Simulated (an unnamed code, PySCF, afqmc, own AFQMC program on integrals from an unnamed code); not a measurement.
# TiOCl2: results and run times by method

TiOCl2 (SMILES [O]=[Ti]([Cl])[Cl]) has 4 atoms, and is taken here as neutral and with spin multiplicity 1.

Neighbour distances: Ti–Cl 2.22 Å, Ti–O 1.58 Å. Single points, computed with the unnamed code. Hardware for each run: 4 threads of an AMD EPYC 9R45 (Zen 5).

| Method | Basis | Energy (hartree) | Correlation energy (hartree) | HOMO–LUMO gap (eV) | Dipole (D) | Wall time | Notes |
| --- | --- | --- | --- | --- | --- | --- | --- |
| LDA | def2-TZVPP (179 functions) | −1839.82261 | – | 2.94 | – | 0.50 s |  |
| revPBE-D4 | def2-TZVPP (179 functions) | −1845.07396 | – | 3.12 | – | 0.80 s |  |
| B97M-V | def2-TZVPP (179 functions) | −1844.86464 | – | 3.47 | – | 2.2 s |  |
| r²SCAN-D4 | def2-TZVPP (179 functions) | −1845.22505 | – | 3.49 | 0.69 | 1.5 s | also forces |
| BHLYP-D4 | def2-TZVPP (179 functions) | −1845.25053 | – | 7.58 | – | 1.1 s |  |
| HSE06-D4 | def2-TZVPP (179 functions) | −1844.72614 | – | 4.64 | – | 1.1 s |  |
| PBE0-D4 | def2-TZVPP (179 functions) | −1844.75257 | – | 5.43 | – | 1.0 s |  |
| PBE-QIDH | def2-TZVPP (179 functions) | −1844.46550 | – | – | – | 1.8 s | 16 frozen orbitals |
| MP2 | def2-QZVPP (290 functions) | −1843.68856 | −1.16064 | – | – | 3.8 s | 16 frozen orbitals |
| RPA@PBE | def2-TZVPP (179 functions) | −1844.00362 | −1.61399 | – | – | 1.6 s | 16 frozen orbitals |
| CCSD(T) | def2-TZVPP (179 functions) | −1843.61080 | −1.12656 | – | – | 8.5 s | 16 frozen orbitals |

On like hardware and at like settings, PBE-QIDH/def2-TZVPP took about 0.79 times as long as B97M-V/def2-TZVPP, RPA@PBE/def2-TZVPP about 0.73 times and CCSD(T)/def2-TZVPP about 3.9 times. A ratio under one can come from fewer iterations or a quieter host. No ratio to B97M-V/def2-TZVPP is drawn for MP2/def2-QZVPP, since the runs differ in settings.

Another geometry was used too. Neighbour distances: Ti–Cl 2.22 Å, Ti–O 1.57 Å. Single point, run with afqmc (an in-house AFQMC program). Settings: def2-TZVP (150 functions); 24 correlated electrons; integrals made beforehand. AFQMC/HF (phaseless, with the HF trial state; statistical error 1.49 millihartree) result: energy −1843.31771 hartree.

Neighbour distances: Ti–Cl 2.22 Å, Ti–O 1.58 Å. Single points, run with PySCF 2.14.0. Settings: def2-TZVPP (179 functions). Each one ran with 1 thread of an Arm Neoverse V1.

| Method | Energy (hartree) | Correlation energy (hartree) | HOMO–LUMO gap (eV) | Dipole (D) | Notes |
| --- | --- | --- | --- | --- | --- |
| PBE-D4 | −1844.68850 | – | 3.04 | 0.68 |  |
| r²SCAN-D4 | −1845.22505 | – | 3.49 | 0.70 |  |
| ωB97M-V | −1845.20792 | – | 9.67 | 0.61 |  |
| B2PLYP | −1844.88428 | – | – | – | 16 frozen orbitals |
| MP2 | −1843.55546 | −1.07122 | – | – | 16 frozen orbitals |

No ratio to PBE-D4 is drawn for the higher levels, since the runs differ in settings.

Neighbour distances at the start: Ti–Cl 2.15 Å, Ti–O 1.59 Å. Geometry optimisations, computed with the unnamed code.

| Method | Basis | Energy (hartree) | Dipole (D) | Wall time | Hardware |
| --- | --- | --- | --- | --- | --- |
| PBE0 | def2-SVP (81 functions) | −1844.22536 | 0.55 | 15 s | 1 × NVIDIA H100 + 1 thread, AMD EPYC 7R13 (Zen 3) |
| PBE0-D4 | def2-TZVP (150 functions) | −1844.74842 | 0.67 | 8.5 s | 4 threads, AMD EPYC 9R45 (Zen 5) |

No ratio is drawn from the two times, since the runs differ in hardware and settings. A busy host probably lengthened the run of PBE0/def2-SVP.

The AFQMC/HF/def2-TZVP run was launched with `afqmc ham --method phaseless --trial hf --walkers 1400 --populations 20 --least-time 40 --time-step 0.005 --steps-per-block 20 --equilibration-blocks 160 --max-blocks 4000 --target-error 0.0014999999999999998 --factor-cut 1e-05 --seed 6613 --taylor-order 6`.

Times are wall-clock times, each measured once on a host shared with other jobs, which makes it rough. Other jobs may have used the GPU too. The unnamed code was a development build of December 2026, and later builds may differ in speed. Unless noted, its times include a search for a lower state from other starts. Results belong to these settings; their convergence is not shown here.
